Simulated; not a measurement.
# C3H3O: results and run times by method

C3H3O has 7 atoms, and is taken here with a charge of −1 and with spin multiplicity 1. A run at the CCSD(T)/def2-TZVPPD level (202 basis functions) took 81 s, on 2 threads of an Arm Neoverse V2. Every run below took under five minutes.

Neighbour distances: C–O 1.38 Å, C–C 1.30 to 1.66 Å, O–H 0.97 Å, C–H 1.10 Å. Single points, run with an electronic-structure code. Settings: def2-TZVPPD (202 functions). Hardware for each run: 2 threads of an Arm Neoverse V2.
- PBE-D4: 2.5 s; energy −191.07914 hartree
- r²SCAN-D4: 4.4 s; energy −191.19138 hartree
- B3LYP-D4: 3.1 s; energy −191.31095 hartree
- PBE0-D4: 3.0 s; energy −191.07992 hartree, HOMO–LUMO gap 4.02 eV
- ωB97M-V: 9.0 s; energy −191.23090 hartree
- CCSD(T) (4 frozen orbitals): 81 s; energy −190.91399 hartree, correlation energy −0.78455 hartree

With matching settings and hardware, r²SCAN-D4 took about 1.8 times as long as PBE-D4, ωB97M-V about 3.6 times and CCSD(T) about 32 times.

The CCSD(T) run was launched with `dft run in.yaml --threads 2 --pin off --events-out ev --progress --plain --max-ram 4352MiB`.

Each time is the wall time of a single run on a shared host, where other jobs can slow it. The program was a development build of December 2026, and later builds may differ in speed. Unless noted, its times include a search for a lower state from other starts. Results belong to these settings; their convergence is not shown here.
